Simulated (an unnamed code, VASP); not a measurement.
SnCl4 at 5 levels of theory: results, times and hardware

The system is SnCl4 in a periodic box. A run at the HSE06-D3(BJ) level (5 atoms, 1×1×1 k mesh) took 33 s in the unnamed code, on one NVIDIA H100 GPU and 2 threads of an AMD EPYC 7R13 (Zen 3).

Cell: 5 atoms, edges of 14.208, 14.708 and 15.208 Å, angles of 90°. Single points, run with the unnamed code. Settings: a 1×1×1 k mesh; no spin polarisation. Hardware for each run: one NVIDIA H100 GPU and 2 threads of an AMD EPYC 7R13 (Zen 3).

Method        Basis        Gap (eV)  Largest force (eV/Å)  Wall time  Notes
LDA           PAW, 420 eV  3.79      0.505                 17 s       also forces
PBE           PAW, 420 eV  3.95      0.031                 13 s       also forces
r²SCAN        PAW, 500 eV  4.51      0.312                 16 s       also forces
HSE06-D3(BJ)  PAW, 420 eV  5.48      –                     33 s

No ratio to PBE is drawn for r²SCAN or HSE06-D3(BJ), since the runs differ in settings. From PBE to HSE06-D3(BJ) the gap goes from 3.95 to 5.48 eV.

The cell is the same as above. Single points with forces and stress, computed with VASP 6.6.1. Settings: a 1×1×1 k mesh; no spin polarisation.

Method        Basis                   Gap (eV)  Largest force (eV/Å)  Hardware
PBE-D4        PAW (Cl, Sn_d), 400 eV  3.98      0.038                 1 MPI rank, Intel Xeon (Emerald Rapids)
r²SCAN        PAW (Cl, Sn_d), 440 eV  4.54      0.330                 1 MPI rank, Intel Xeon
HSE06-D3(BJ)  PAW (Cl, Sn_d), 400 eV  5.51      0.449                 1 MPI rank, Intel Xeon (Emerald Rapids)

The gap is 1.53 eV wider with HSE06-D3(BJ) than with PBE-D4.

Each step of the HSE06-D3(BJ) (VASP) run was launched with:
    mpirun -np 1 vasp_gam > vasp.out

Each time is the wall time of a single run on a host shared with other jobs, which makes it rough. Other jobs may have used the GPU too. The times of the unnamed code are those of a development build of December 2026. Gaps lie between the cell's highest filled and lowest empty level on the k mesh. The results hold for the settings shown, and need not be converged.
